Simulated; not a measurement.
How long does CCSD(T) take for AlBNH4?

AlBNH4 has 7 atoms, and is taken here with a charge of −1 and with spin multiplicity 1. A run at the CCSD(T)/def2-TZVPPD level (190 basis functions) needed 41 s, on 2 threads of an Intel Xeon Platinum 8259CL (Cascade Lake).

Neighbour distances: Al–B 1.97 Å, B–N 1.39 Å, Al–H 1.62 Å, N–H 1.01 Å. Single points, computed with an electronic-structure code. Settings: def2-TZVPPD (190 functions). Each run used 2 threads of an Intel Xeon Platinum 8259CL (Cascade Lake).

Method     Energy (hartree)  Correlation energy (hartree)  HOMO–LUMO gap (eV)  Wall time  Notes
PBE-D4     −324.20586        –                             –                   3.6 s
r²SCAN-D4  −324.37289        –                             –                   4.7 s
B3LYP-D4   −324.49263        –                             –                   4.4 s
PBE0-D4    −324.23483        –                             2.03                3.4 s
ωB97M-V    −324.38804        –                             –                   13 s
CCSD(T)    −323.83468        −0.46912                      –                   41 s       7 frozen orbitals

At the same numerical settings on the same kind of machine, r²SCAN-D4 took about 1.3 times as long as PBE-D4, ωB97M-V about 3.5 times and CCSD(T) about 11 times. The highest filled level lies above zero in at least one run, where the extra charge is then held only by the finite basis.

The CCSD(T) run was launched with:
    dft run in.yaml --threads 2 --pin off --events-out ev --progress --plain --max-ram 4352MiB

Times are wall-clock times, each measured once on a shared host, where other jobs can slow it. The times of the program are those of a development build of December 2026. Unless noted, its times include a search for a lower state from other starts. Results belong to these settings; their convergence is not shown here.
